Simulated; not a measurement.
# The cost of calculations on C2H10Ge2O

C2H10Ge2O (SMILES C[CH2][GeH2][O][GeH3]) has 15 atoms, and is taken here as neutral and with spin multiplicity 1. A run at the CCSD(T)/def2-SVP level (156 basis functions) finished in 56 s, on 4 threads of an Arm Neoverse V1.

Neighbour distances include: Ge–O 1.78 to 1.79 Å, Ge–C 1.97 Å, C–C 1.53 Å, Ge–H 1.54 to 1.55 Å. Single points, run with an electronic-structure code. Each one ran with 4 threads of an Arm Neoverse V1.
- MP2 (def2-TZVPP, 329 functions; 21 frozen orbitals): 11 s; energy −4308.37567 hartree, correlation energy −1.11816 hartree
- CCSD(T) (def2-SVP, 156 functions; 21 frozen orbitals): 56 s; energy −4307.56407 hartree, correlation energy −1.01959 hartree

No ratio is drawn from the two times, since the runs differ in settings.

Another geometry was used too. Neighbour distances include: Ge–O 1.73 to 1.76 Å, Ge–C 1.98 Å, C–C 1.52 Å, Ge–H 1.49 to 1.52 Å. Single point, run with an electronic-structure code. Settings: def2-SVP (156 functions); no search from other starts. r²SCAN-D4 took 2.4 s on 4 threads of an Arm Neoverse V1. Result: energy −4310.74160 hartree.

The CCSD(T)/def2-SVP run was launched with `dft run input.yaml --threads 4 --pin off --max-ram 7830MiB --events-out events.jsonl --progress --plain --runs-dir runs`.

Each time is the wall time of a single run on a shared host, where other jobs can slow it. The times of the program are those of a development build of December 2026. Unless noted, its times include a search for a lower state from other starts. The results hold for the settings shown, and need not be converged.
